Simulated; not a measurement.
# The cost of calculations on CH3CuN2S

CH3CuN2S has 8 atoms, and is taken here with a charge of −1 and with spin multiplicity 2. A run at the PBE0-D4/def2-TZVPD level (232 basis functions) took 16 s, on 2 threads of an AMD EPYC 7R13 (Zen 3), building on an earlier run. Every run below took under a minute.

Neighbour distances: Cu–N 1.79 to 1.92 Å, C–S 1.61 Å, C–N 1.20 Å, N–H 1.03 Å. Single points, computed with an electronic-structure code. Settings: def2-TZVPD (232 functions); unrestricted; no search from other starts; started from an earlier run. Each one ran with 2 threads of an AMD EPYC 7R13 (Zen 3).
- PBE-D4: 8.0 s; energy −2187.72025 hartree
- r²SCAN-D4: 15 s; energy −2188.17580 hartree
- PBE0-D4: 16 s; energy −2187.73528 hartree

No ratio to PBE-D4 is drawn for r²SCAN-D4 or PBE0-D4, because of a start from an earlier run. The highest filled level lies above zero in at least one run, where the extra charge is then held only by the finite basis.

The PBE0-D4 run was launched with `dft run in.yaml --threads 2 --pin off --events-out ev --progress --plain --max-ram 32768MiB --backend cpu`.

Times are wall-clock times, each measured once on a shared host, where other jobs can slow it. The program was a development build of December 2026, and later builds may differ in speed. Results belong to these settings; their convergence is not shown here.
